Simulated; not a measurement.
# How long does r²SCAN take for LiPb2?

The system is a crystal of composition LiPb2. A run at the r²SCAN level (3 atoms, 18×18×6 k mesh) took 1.9 min, on 1 thread of an Intel Xeon Platinum 8259CL (Cascade Lake). Every run below took under five minutes.

Cell: 3 atoms, space group P-3m1, edges of 3.556, 3.556 and 7.483 Å, angles of 90°, 90° and 120°, 27.31 Å³ per atom. Single points with forces and stress, computed with an electronic-structure code. Settings: no spin polarisation. Hardware for each run: 1 thread of an Intel Xeon Platinum 8259CL (Cascade Lake).
- PBE (plane waves to 420 eV with PAW; 6×6×2 mesh): 2.2 s; no gap, pressure 0.3 GPa, largest force 0.023 eV/Å
- r²SCAN (plane waves to 500 eV with PAW; 18×18×6 mesh; also bands on a path, DOS, Bader charges and populations): 1.9 min; no gap, pressure −0.9 GPa, largest force 0.097 eV/Å

No cost ratio is given, since the runs differ in settings.

The r²SCAN run was launched with `dft run input.yaml --threads 1 --pin off --max-ram 3072MiB --backend cpu --events-out ev --progress --plain --runs-dir out`.

Times are wall-clock times, each measured once on a host shared with other jobs, which makes it rough. The program was a development build of December 2026, and later builds may differ in speed. Results belong to these settings; their convergence is not shown here.
